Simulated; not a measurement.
# Timings for C2H2AlF: r²SCAN and PBE0

C2H2AlF (SMILES C#[C][AlH][F]) has 6 atoms, and is taken here as neutral and with spin multiplicity 3, which need not be its ground state. A run at the PBE0/def2-TZVPD level (175 basis functions) took 14 s, on 2 threads of an Intel Xeon at 2.7 GHz. Every run below took under a minute.

Neighbour distances include: Al–F 1.66 Å, Al–C 1.90 Å, C–C 1.22 Å, Al–H 1.57 Å. Single point, computed with an electronic-structure code. Settings: def2-TZVPD (175 functions); unrestricted. PBE0 took 14 s on 2 threads of an Intel Xeon at 2.7 GHz. Result: energy −419.30592 hartree.

Another geometry was used too. Neighbour distances include: Al–F 1.65 Å, Al–C 1.94 Å, C–C 1.21 Å, Al–H 1.52 Å. Single point, run with an electronic-structure code. Settings: def2-SVP (70 functions); unrestricted; no search from other starts. r²SCAN-D4 took 2.5 s on 2 threads of an Intel Xeon at 2.7 GHz. Result: energy −419.19256 hartree.

The PBE0/def2-TZVPD run was launched with `dft run input.yaml --threads 2 --pin off --max-ram 4350MiB --events-out events.jsonl --progress --plain --runs-dir runs`.

Times are wall-clock times, each measured once on a shared host, where other jobs can slow it. The times of the program are those of a development build of December 2026. Unless noted, its times include a search for a lower state from other starts. Results belong to these settings; their convergence is not shown here.
